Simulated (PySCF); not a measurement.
What revPBE and TPSSh cost for CH2OPm

CH2OPm has 5 atoms, and is taken here with a charge of +3 and with spin multiplicity 1. A run at the TPSSh level (71 basis functions) took 3.2 s in PySCF, on 2 threads of an Arm Neoverse V1, building on an earlier run. Every run below took under ten seconds.

Neighbour distances: Pm–O 2.14 Å, Pm–C 3.40 Å, C–O 1.27 Å, C–H 1.11 Å. Single points with forces, run with PySCF 2.14.0. Settings: Pm lcecp-1-SVP with ECP50, O def2-SVP, C def2-SVP, H def2-SVP (71 functions); density fitting; 4 f electrons in the core, outside the multiplicity; started from an earlier run. Each one ran with 2 threads of an Arm Neoverse V1.

Method  Energy (hartree)  HOMO–LUMO gap (eV)  Wall time
revPBE  −147.26666        3.29                2.6 s
TPSSh   −147.26955        4.54                3.2 s

No ratio is drawn from the two times, because of a start from an earlier run.

The TPSSh run was launched with:
    OMP_NUM_THREADS=2 python run.py

Each time is the wall time of a single run on a host shared with other jobs, which makes it rough. The results hold for the settings shown, and need not be converged.
